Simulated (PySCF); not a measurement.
# C6H9NO at 2 levels of theory: results, times and hardware

C6H9NO (SMILES C=C1CC(NC=O)C1) has 17 atoms, and is taken here as neutral and with spin multiplicity 1. An NMR calculation at the PBE0/pcSseg-1 level (181 basis functions) took 32 s in PySCF, on 1 thread of an Intel Xeon Platinum 8488C (Sapphire Rapids). Every run below took under a minute.

Neighbour distances include: C–O 1.20 Å, C–N 1.35 to 1.44 Å, C–C 1.32 to 1.54 Å, N–H 1.01 Å. NMR calculations, computed with PySCF 2.14.0 (with in-house routines). Settings: density fitting. Each run used 1 thread of an Intel Xeon Platinum 8488C (Sapphire Rapids).

| Method | Basis | Mean C shielding (ppm) | Mean H shielding (ppm) | HOMO–LUMO gap (eV) | Wall time | Notes |
| --- | --- | --- | --- | --- | --- | --- |
| KT2 | 6-31G* (130 functions) | 115.2 | 28.05 | 5.07 | 19 s |  |
| PBE0 | pcSseg-1 (181 functions) | 95.0 | 27.03 | 7.38 | 32 s | continuum solvent, acetone; also field gradients |

No ratio is drawn from the two times, since the runs differ in settings.

Each time is the wall time of a single run on a shared host, where other jobs can slow it. The results hold for the settings shown, and need not be converged.
